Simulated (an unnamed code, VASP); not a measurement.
# Timings for MgCN2: PBE, G₀W₀@PBE and more

The system is a crystal of composition MgCN2. A run at the G₀W₀@PBE level (4 atoms, 6×6×4 k mesh) took 3.6 min in the unnamed code, on 2 threads of an AMD EPYC 9R14 (Zen 4).

Cell: 4 atoms, space group P-4m2, edges of 2.626, 2.626 and 4.650 Å, angles of 90°, 8.01 Å³ per atom. Single points, run with the unnamed code. Settings: no spin polarisation.

| Method | Basis | k mesh | Gap (eV) | Pressure (GPa) | Largest force (eV/Å) | Wall time | Hardware | Notes |
| --- | --- | --- | --- | --- | --- | --- | --- | --- |
| PBE | PAW, 420 eV | 10×10×6 | 1.75 | 4.3 | 0.183 | 1.9 s | 2 threads, AMD EPYC 9R14 (Zen 4) | also forces, stress and bands on a path |
| r²SCAN | PAW, 500 eV | 6×6×4 | 2.21 | 0.0 | 0.002 | 2.8 s | 4 threads, Arm Neoverse N1 | also forces, stress and fields on a grid |
| HSE06 | PAW, 420 eV | 6×6×4 | 3.31 | −3.7 | 0.362 | 25 s | 2 threads, AMD EPYC 9R14 (Zen 4) | also forces, stress and bands on a path |
| PBE0 | PAW, 420 eV | 6×6×4 | 4.08 | −3.8 | 0.359 | 23 s | 2 threads, AMD EPYC 9R14 (Zen 4) | also forces, stress and bands on a path |
| G₀W₀@PBE | PAW, 420 eV | 6×6×4 | 3.21 | – | – | 3.6 min | 2 threads, AMD EPYC 9R14 (Zen 4) | 237 empty bands; screening to 220 eV; contour deformation |

No ratio to PBE is drawn for the higher levels, since the runs differ in hardware or settings. The 3.21 eV of G₀W₀@PBE is a quasiparticle gap; its starting point has 1.74 eV.

The starting cell is the same as above. Relaxation of cell and atoms, run with VASP 6.6.1. Settings: plane waves to 600 eV with PAW (C, Mg, N); a 6×6×4 k mesh; no spin polarisation; HSE06 with 4 MPI ranks on an Intel Xeon Platinum 8375C (Ice Lake). Result: relaxed volume 7.91 Å³/atom, gap 3.32 eV.

HSE06 includes a first relaxation with PBE.

Starting cell: 4 atoms, space group P-4m2, edges of 2.639, 2.639 and 4.686 Å, angles of 90°, 8.16 Å³ per atom. Relaxations of cell and atoms, computed with the unnamed code. Further output: fields on a grid. Settings: an 8×8×6 k mesh; no spin polarisation. Hardware for each run: 2 threads of an AMD EPYC 9R14 (Zen 4).

| Method | Basis | Relaxed volume (Å³/atom) | Gap (eV) | Wall time |
| --- | --- | --- | --- | --- |
| PBEsol | PAW, 420 eV | 7.98 | 1.69 | 6.7 s |
| r²SCAN | PAW, 500 eV | 8.01 | 2.21 | 9.2 s |

No cost ratio is given, since the runs differ in settings.

The G₀W₀@PBE run was launched with `dft run input.yaml --threads 2 --pin off --max-ram 2211MiB --backend cpu --events-out ev --progress --plain --runs-dir out`.

Each time is the wall time of a single run on a shared host, where other jobs can slow it. The unnamed code was a development build of December 2026, and later builds may differ in speed. Gaps are read on the k mesh, which can miss the band edges. The results hold for the settings shown, and need not be converged.
